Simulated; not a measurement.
# What r²SCAN and CCSD(T) cost for BSiF2

BSiF2 (SMILES F[B-](F)=[Si]) has 4 atoms, and is taken here with a charge of −1 and with spin multiplicity 1. A run at the CCSD(T)/def2-TZVPPD level (165 basis functions) took 15 s, on 2 threads of an Intel Xeon 6975P-C (Granite Rapids). Every run below took under a minute.

Neighbour distances: B–Si 1.95 Å, B–F 1.39 Å. Single points, computed with an electronic-structure code. Each one ran with 2 threads of an Intel Xeon 6975P-C (Granite Rapids).

| Method | Basis | Energy (hartree) | Correlation energy (hartree) | HOMO–LUMO gap (eV) | Wall time | Notes |
| --- | --- | --- | --- | --- | --- | --- |
| PBE0 | def2-TZVPD (160 functions) | −513.85511 | – | 1.78 | 1.6 s | also forces |
| CCSD(T) | def2-TZVPPD (165 functions) | −513.39759 | −0.74717 | – | 15 s | 8 frozen orbitals |

No cost ratio is given, since the runs differ in settings. The highest filled level lies above zero in at least one run, where the extra charge is then held only by the finite basis.

Another geometry was used too. Neighbour distances: B–Si 1.83 Å, B–F 1.41 Å. Single point, run with an electronic-structure code. Settings: def2-SVPD (90 functions); no search from other starts. r²SCAN-D4 took 0.54 s on 2 threads of an Intel Xeon 6975P-C (Granite Rapids). Result: energy −513.70687 hartree, HOMO–LUMO gap 0.46 eV.

The highest filled level lies above zero in at least one run, where the extra charge is then held only by the finite basis.

The CCSD(T)/def2-TZVPPD run was launched with `dft run input.yaml --threads 2 --pin off --max-ram 4350MiB --events-out events.jsonl --progress --plain --runs-dir runs`.

Times are wall-clock times, each measured once on a host shared with other jobs, which makes it rough. The times of the program are those of a development build of December 2026. Unless noted, its times include a search for a lower state from other starts. Results belong to these settings; their convergence is not shown here.
